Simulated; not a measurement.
# C4H11O2: results and run times by method

C4H11O2 has 17 atoms, and is taken here with a charge of +1 and with spin multiplicity 1. A run at the B2PLYP/def2-TZVPP level finished in 27 s, on 4 threads of an Intel Xeon at 2.5 GHz (Skylake/Cascade Lake). Every run below took under a minute.

Neighbour distances: C–O 1.24 to 1.51 Å, C–C 1.50 Å, O–H 0.97 Å, C–H 1.09 Å. No bond of normal length joins C4H9O and H2O, which come within 2.11 Å. Single points, computed with an electronic-structure code. Settings: def2-TZVPP. Each one ran with 4 threads of an Intel Xeon at 2.5 GHz (Skylake/Cascade Lake).

| Method | Energy (hartree) | Wall time | Notes |
| --- | --- | --- | --- |
| LDA | −306.74594 | 6.7 s |  |
| PBE-D4 | −308.96359 | 7.6 s |  |
| r²SCAN-D4 | −309.16553 | 11 s |  |
| B3LYP-D4 | −309.36478 | 10 s |  |
| PBE0-D4 | −308.98626 | 11 s |  |
| ωB97M-V | −309.19488 | 27 s |  |
| B2PLYP | −309.08678 | 27 s | 6 frozen orbitals |

On like hardware and at like settings, r²SCAN-D4 took about 1.4 times as long as PBE-D4, ωB97M-V about 3.6 times and B2PLYP about 3.6 times.

The B2PLYP run was launched with `dft run input.yaml --threads 4 --pin off --max-ram 10240MiB --backend cpu --events-out ev --progress --plain --runs-dir out`.

Times are wall-clock times, each measured once on a shared host, where other jobs can slow it. The program was a development build of December 2026, and later builds may differ in speed. Unless noted, its times include a search for a lower state from other starts. Results belong to these settings; their convergence is not shown here.
